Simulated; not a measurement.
# How long does r²SCAN take for Sr8Ti8CO23?

The system is a supercell of composition Sr8Ti8CO23 with a charge of −1 per cell. A run at the r²SCAN level (40 atoms, 1×1×1 shifted k mesh) finished in 5.6 s, on one NVIDIA GB300 GPU and 8 threads of an Arm Neoverse V2. Every run below took under a minute.

Cell: 40 atoms, edges of 7.783 Å, angles of 90°, 11.79 Å³ per atom. Single point with forces, populations and analysis of states, run with an electronic-structure code. Settings: plane waves to 500 eV with PAW; a 1×1×1 shifted k mesh; spin-polarised; symmetry off. r²SCAN took 5.6 s on one NVIDIA GB300 GPU and 8 threads of an Arm Neoverse V2. Result: gap 0.94 eV, largest force 0.107 eV/Å, net moment 1.00 μB.

Starting cell: 40 atoms, edges of 7.783 Å, angles of 90°, 11.79 Å³ per atom. Its atoms' positions may differ from those above. Relaxation of the atoms, computed with an electronic-structure code. Further output: populations. Settings: plane waves to 420 eV with PAW; a 1×1×1 shifted k mesh; spin-polarised; symmetry off. PBEsol took 23 s on one NVIDIA GB300 GPU and 8 threads of an Arm Neoverse V2. Result: gap 0.44 eV, net moment 1.00 μB.

The r²SCAN run was launched with `dft run in.yaml --threads 8 --pin off --max-ram 118750MiB --runs-dir r --events-out ev --progress --plain --backend cuda --devices 0,`.

Each time is the wall time of a single run on a host shared with other jobs, which makes it rough. Other jobs may have used the GPU too. The times of the program are those of a development build of December 2026. With spin, its times can include a search for a lower state. Gaps lie between the cell's highest filled and lowest empty level on the k mesh. The 1×1×1 mesh is coarse, and a denser one would cost more. The results hold for the settings shown, and need not be converged.
